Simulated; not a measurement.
# How long does CCSD(T) take for C3H6FNSi?

C3H6FNSi has 12 atoms, and is taken here as neutral and with spin multiplicity 1. A run at the CCSD(T)/def2-TZVPP level (281 basis functions) finished in 5.3 min, on 4 threads of an Arm Neoverse V1. Every run below took under ten minutes.

Neighbour distances include: Si–F 1.59 Å, Si–N 1.76 Å, Si–C 1.88 to 2.14 Å, C–N 1.29 Å. Single points, run with an electronic-structure code. Each run used 4 threads of an Arm Neoverse V1.

| Method | Basis | Energy (hartree) | Correlation energy (hartree) | HOMO–LUMO gap (eV) | Dipole (D) | Wall time | Notes |
| --- | --- | --- | --- | --- | --- | --- | --- |
| LDA | def2-TZVPP (281 functions) | −558.84717 | – | 3.88 | – | 1.7 s |  |
| BLYP-D4 | def2-TZVPP (281 functions) | −562.11763 | – | 4.05 | – | 2.6 s |  |
| B97M-V | def2-TZVPP (281 functions) | −562.07002 | – | 4.77 | – | 13 s |  |
| r²SCAN-D4 | def2-TZVPP (281 functions) | −562.01640 | – | 4.53 | 2.99 | 6.5 s | also forces |
| BHLYP-D4 | def2-TZVPP (281 functions) | −562.05345 | – | 9.20 | – | 4.1 s |  |
| HSE06-D4 | def2-TZVPP (281 functions) | −561.74637 | – | 5.81 | – | 4.1 s |  |
| PBE0-D4 | def2-TZVPP (281 functions) | −561.76718 | – | 6.60 | – | 3.8 s |  |
| B2PLYP | def2-TZVPP (281 functions) | −561.86198 | – | – | – | 8.0 s | 10 frozen orbitals |
| MP2 | def2-QZVPP (535 functions) | −561.24532 | −1.13396 | – | – | 43 s | 10 frozen orbitals |
| RPA@PBE | def2-TZVPP (281 functions) | −561.71426 | −1.69346 | – | – | 7.0 s | 10 frozen orbitals |
| CCSD(T) | def2-TZVPP (281 functions) | −561.22513 | −1.13561 | – | – | 5.3 min | 10 frozen orbitals |

On like hardware and at like settings, B2PLYP/def2-TZVPP took about 4.8 times as long as LDA/def2-TZVPP, RPA@PBE/def2-TZVPP about 4.2 times and CCSD(T)/def2-TZVPP about 190 times. No ratio to LDA/def2-TZVPP is drawn for r²SCAN-D4/def2-TZVPP or MP2/def2-QZVPP, since the runs differ in settings.

The CCSD(T)/def2-TZVPP run was launched with `dft run in.yaml --threads 4 --pin off --events-out ev --progress --plain --max-ram 10444MiB`.

Times are wall-clock times, each measured once on a shared host, where other jobs can slow it. The program was a development build of December 2026, and later builds may differ in speed. Unless noted, its times include a search for a lower state from other starts. The results hold for the settings shown, and need not be converged.
